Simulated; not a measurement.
# What HF and r²SCAN cost for CH5AlBCaCl

CH5AlBCaCl has 10 atoms, and is taken here as neutral and with spin multiplicity 1. A run at the r²SCAN-D4/def2-SVP level (113 basis functions) took 3.3 s, on 2 threads of an Arm Neoverse V1. Every run below took under ten seconds.

Neighbour distances include: Ca–Cl 2.74 Å, Ca–Al 2.69 Å, B–Cl 1.75 Å, Al–C 2.14 Å. Single points, run with an electronic-structure code. Each one ran with 2 threads of an Arm Neoverse V1.
- r²SCAN-D4 (def2-SVP, 113 functions; no search from other starts): 3.3 s; energy −1445.69758 hartree
- HF (STO-3G, 46 functions): 0.26 s; energy −1428.26254 hartree

No cost ratio is given, since the runs differ in settings.

The r²SCAN-D4/def2-SVP run was launched with `dft run input.yaml --threads 2 --pin off --max-ram 4350MiB --events-out events.jsonl --progress --plain --runs-dir runs`.

Each time is the wall time of a single run on a shared host, where other jobs can slow it. The times of the program are those of a development build of December 2026. Unless noted, its times include a search for a lower state from other starts. Results belong to these settings; their convergence is not shown here.
